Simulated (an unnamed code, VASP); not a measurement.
# ScOF at 5 levels of theory: results, times and hardware

The system is a crystal of composition ScOF. A run at the HSE06 level (6 atoms, 4×4×4 k mesh) finished in 74 s in the unnamed code, on 4 threads of an Arm Neoverse N1.

Cell: 6 atoms, space group P4/nmm, edges of 3.592, 3.592 and 5.113 Å, angles of 90°, 11.00 Å³ per atom. Single points with forces and stress, computed with the unnamed code. Settings: no spin polarisation. Hardware for each run: 4 threads of an Arm Neoverse N1.

| Method | Basis | k mesh | Gap (eV) | Pressure (GPa) | Largest force (eV/Å) | Wall time | Notes |
| --- | --- | --- | --- | --- | --- | --- | --- |
| PBE | PAW, 420 eV | 6×6×4 | 4.44 | 4.2 | 0.009 | 2.7 s | also fields on a grid |
| r²SCAN | PAW, 500 eV | 8×8×6 | 4.92 | 0.0 | 0.001 | 10 s | also bands on a path |
| HSE06 | PAW, 420 eV | 4×4×4 | 6.29 | 0.0 | 0.253 | 74 s | also bands on a path and fields on a grid |
| PBE0 | PAW, 420 eV | 4×4×4 | 7.07 | −0.1 | 0.242 | 75 s | also bands on a path and fields on a grid |

No ratio to PBE is drawn for r²SCAN, HSE06 or PBE0, since the runs differ in settings.

Starting cell: 6 atoms, space group P4/nmm, edges of 3.196, 3.196 and 5.609 Å, angles of 90°, 9.55 Å³ per atom. Relaxation of cell and atoms, run with VASP 6.6.1. Settings: plane waves to 660 eV with PAW (F, O, Sc_sv); an 8×8×4 k mesh; no spin polarisation; r²SCAN+rVV10 with 1 MPI rank on an AMD EPYC (Zen 5). Result: relaxed volume 9.64 Å³/atom, gap 2.81 eV.

The HSE06 run was launched with `dft run input.yaml --threads 4 --pin off --max-ram 5529MiB --backend cpu --events-out ev --progress --plain --runs-dir out`.

Each time is the wall time of a single run on a shared host, where other jobs can slow it. The unnamed code was a development build of December 2026, and later builds may differ in speed. Gaps are read on the k mesh, which can miss the band edges. The results hold for the settings shown, and need not be converged.
